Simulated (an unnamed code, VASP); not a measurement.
# What PBE and r²SCAN cost for W4HO12

The system is a supercell of composition W4HO12 with a charge of +1 per cell. A run at the r²SCAN level (17 atoms, 3×3×3 k mesh) finished in 21 min in VASP, with 1 MPI rank on an Intel Xeon Platinum 8488C (Sapphire Rapids).

Starting cell: 17 atoms, edges of 6.627 Å, angles of 109.5°, 13.18 Å³ per atom. Relaxation of the atoms, computed with the unnamed code. Further output: fields on a grid. Settings: plane waves to 420 eV with PAW; a 3×3×3 k mesh; no spin polarisation; PBE. Result: gap 1.82 eV.

Cell: 17 atoms, edges of 6.627 Å, angles of 109.5°, 13.18 Å³ per atom. Its atoms' positions may differ from those above. Single point with forces and stress, run with VASP 6.6.1. Settings: plane waves to 580 eV with PAW (H, O, W_sv); a 3×3×3 k mesh; no spin polarisation; symmetry off. r²SCAN took 21 min with 1 MPI rank on an Intel Xeon Platinum 8488C (Sapphire Rapids). Result: largest force 0.229 eV/Å.

The time of r²SCAN includes a first step with PBE, which took 7.6 min. A busy host probably lengthened the run of r²SCAN.

Each step of the r²SCAN run was launched with `mpirun -np 1 vasp_std > vasp.out`.

Each time is the wall time of a single run on a shared host, where other jobs can slow it. The unnamed code was a development build of December 2026. Gaps lie between the cell's highest filled and lowest empty level on the k mesh. The results hold for the settings shown, and need not be converged.
